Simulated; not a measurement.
# Be2Te2: results and run times by method

Be2Te2 has 4 atoms, and is taken here as neutral and with spin multiplicity 1. A run at the CCSD(T)/def2-TZVPP level (138 basis functions) finished in 6.5 s, on 4 threads of an Arm Neoverse V1, building on an earlier run. Every run below took under ten seconds.

Neighbour distances: Be–Te 2.26 Å, Be–Be 2.08 Å. Single points, computed with an electronic-structure code. Settings: no search from other starts. Hardware for each run: 4 threads of an Arm Neoverse V1.

| Method | Basis | Energy (hartree) | Correlation energy (hartree) | HOMO–LUMO gap (eV) | Wall time | Notes |
| --- | --- | --- | --- | --- | --- | --- |
| BLYP-D4 | def2-TZVP (138 functions) | −565.53728 | – | 1.61 | 1.3 s | core potential; started from an earlier run |
| PBE-D4 | def2-TZVP (138 functions) | −565.58028 | – | 1.70 | 1.1 s | core potential; started from an earlier run |
| r²SCAN-D4 | def2-TZVP (138 functions) | −565.84457 | – | 2.20 | 2.3 s | core potential; started from an earlier run |
| HF | STO-3G (64 functions) | −13123.31784 | – | 8.57 | 0.40 s |  |
| B3LYP-D4 | def2-TZVP (138 functions) | −565.84189 | – | 2.89 | 1.5 s | core potential; started from an earlier run |
| CAM-B3LYP-D4 | def2-TZVP (138 functions) | −565.60718 | – | 5.26 | 1.8 s | core potential; started from an earlier run |
| PBE0-D4 | def2-TZVP (138 functions) | −565.62856 | – | 3.30 | 2.0 s | core potential; started from an earlier run |
| PBE-QIDH | def2-TZVP (138 functions) | −565.30408 | – | – | 3.0 s | 8 frozen orbitals; core potential; started from an earlier run |
| MP2 | def2-TZVP (138 functions) | −564.43669 | −1.04630 | – | 1.9 s | 8 frozen orbitals; core potential; started from an earlier run |
| RPA@PBE | def2-TZVP (138 functions) | −564.74125 | −1.38611 | – | 2.8 s | 8 frozen orbitals; core potential; started from an earlier run |
| CCSD(T) | def2-TZVPP (138 functions) | −564.42142 | −1.03103 | – | 6.5 s | 8 frozen orbitals; core potential; started from an earlier run |

No ratio to PBE-D4/def2-TZVP is drawn for the higher levels, because of different settings or a start from an earlier run.

The CCSD(T)/def2-TZVPP run was launched with `dft run in.yaml --threads 4 --pin off --events-out ev --progress --plain --max-ram 3916MiB`.

Each time is the wall time of a single run on a host shared with other jobs, which makes it rough. The times of the program are those of a development build of December 2026. Results belong to these settings; their convergence is not shown here.
